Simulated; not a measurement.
# CNaOS: results and run times by method

CNaOS has 4 atoms, and is taken here with a charge of +1 and with spin multiplicity 1. A run at the CCSD(T)/def2-TZVPPD level (163 basis functions) needed 8.5 s, on 2 threads of an Intel Xeon 6975P-C (Granite Rapids). Every run below took under ten seconds.

Neighbour distances: C–S 1.53 Å, Na–O 2.21 Å, C–O 1.17 Å. Single points, run with an electronic-structure code. Hardware for each run: 2 threads of an Intel Xeon 6975P-C (Granite Rapids).

| Method | Basis | Energy (hartree) | Correlation energy (hartree) | HOMO–LUMO gap (eV) | Wall time | Notes |
| --- | --- | --- | --- | --- | --- | --- |
| BLYP-D4 | def2-TZVPPD (163 functions) | −673.71056 | – | – | 1.2 s |  |
| PBE-D4 | def2-TZVPPD (163 functions) | −673.31109 | – | – | 0.90 s |  |
| B97M-V | def2-TZVPPD (163 functions) | −673.55320 | – | – | 2.7 s |  |
| r²SCAN-D4 | def2-TZVPPD (163 functions) | −673.60392 | – | – | 1.7 s |  |
| HF | STO-3G (28 functions) | −664.22967 | – | – | 0.10 s |  |
| HSE06-D4 | def2-TZVPPD (163 functions) | −673.33039 | – | – | 1.6 s |  |
| PBE0-D4 | def2-TZVPPD (163 functions) | −673.34758 | – | 7.25 | 1.5 s |  |
| ωB97M-V | def2-TZVPPD (163 functions) | −673.64842 | – | – | 3.6 s |  |
| B2PLYP | def2-TZVPPD (163 functions) | −673.44639 | – | – | 2.5 s | 8 frozen orbitals |
| MP2 | def2-QZVPPD (266 functions) | −672.82798 | −0.77109 | – | 4.5 s | 8 frozen orbitals |
| CCSD(T) | def2-TZVPPD (163 functions) | −672.78411 | −0.74898 | – | 8.5 s | 8 frozen orbitals |

On like hardware and at like settings, ωB97M-V/def2-TZVPPD took about 2.9 times as long as BLYP-D4/def2-TZVPPD, B2PLYP/def2-TZVPPD about 2.0 times and CCSD(T)/def2-TZVPPD about 6.8 times. No ratio to BLYP-D4/def2-TZVPPD is drawn for MP2/def2-QZVPPD, since the runs differ in settings.

The CCSD(T)/def2-TZVPPD run was launched with `dft run in.yaml --threads 2 --pin off --events-out ev --progress --plain --max-ram 5222MiB`.

Each time is the wall time of a single run on a host shared with other jobs, which makes it rough. The program was a development build of December 2026, and later builds may differ in speed. Unless noted, its times include a search for a lower state from other starts. Results belong to these settings; their convergence is not shown here.
